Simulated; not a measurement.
# B7N6: results and run times by method

B7N6 has 13 atoms, and is taken here with a charge of +1 and with spin multiplicity 1. A run at the PBE0-D4/def2-TZVP level (403 basis functions) finished in 24 s, on 6 threads of an Intel Xeon at 2.5 GHz, building on an earlier run. Every run below took under a minute.

Neighbour distances: B–N 1.28 to 1.35 Å. Single points, computed with an electronic-structure code. Settings: no search from other starts. Hardware for each run: 6 threads of an Intel Xeon at 2.5 GHz.

| Method | Basis | Energy (hartree) | HOMO–LUMO gap (eV) | Wall time | Notes |
| --- | --- | --- | --- | --- | --- |
| PBE-D4 | def2-TZVP (403 functions) | −501.89556 | 0.00 | 19 s | started from an earlier run; also forces |
| r²SCAN-D4 | def2-TZVP (403 functions) | −502.23147 | 0.00 | 27 s | started from an earlier run |
| HF | STO-3G (65 functions) | −492.86033 | 0.87 | 0.96 s |  |
| PBE0-D4 | def2-TZVP (403 functions) | −501.86723 | 0.22 | 24 s | started from an earlier run |
| r²SCANh-D4 | def2-TZVP (403 functions) | −502.18740 | 0.09 | 46 s | started from an earlier run |

No ratio to PBE-D4/def2-TZVP is drawn for r²SCAN-D4/def2-TZVP, PBE0-D4/def2-TZVP or r²SCANh-D4/def2-TZVP, since the runs differ in settings.

The PBE0-D4/def2-TZVP run was launched with `dft run in.yaml --threads 6 --pin off --events-out ev --progress --plain --max-ram 7833MiB`.

Times are wall-clock times, each measured once on a shared host, where other jobs can slow it. The times of the program are those of a development build of December 2026. The results hold for the settings shown, and need not be converged.
